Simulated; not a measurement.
# Timings for Si5P2: PBE and r²SCAN

The system is a crystal of composition Si5P2. A run at the r²SCAN level (7 atoms, 12×12×12 k mesh) took 2.1 min, on 1 thread of an Intel Xeon at 2.5 GHz (Skylake/Cascade Lake). Every run below took under ten minutes.

Cell: 7 atoms, space group R-3m, edges of 11.058 Å, angles of 19.7°, 19.14 Å³ per atom. Single points with forces and stress, computed with an electronic-structure code. Settings: a 12×12×12 k mesh; no spin polarisation. Hardware for each run: 1 thread of an Intel Xeon at 2.5 GHz (Skylake/Cascade Lake).
- PBE (plane waves to 420 eV with PAW; also bands on a path, DOS, Bader charges, populations and fields on a grid): 6.9 min; no gap, pressure 0.0 GPa, largest force 0.008 eV/Å
- r²SCAN (plane waves to 500 eV with PAW): 2.1 min; no gap, pressure −1.4 GPa, largest force 0.131 eV/Å

No cost ratio is given, since the runs differ in settings.

The r²SCAN run was launched with `dft run input.yaml --threads 1 --pin off --max-ram 2560MiB --backend cpu --events-out ev --progress --plain --runs-dir out`.

Times are wall-clock times, each measured once on a shared host, where other jobs can slow it. The times of the program are those of a development build of December 2026. Results belong to these settings; their convergence is not shown here.
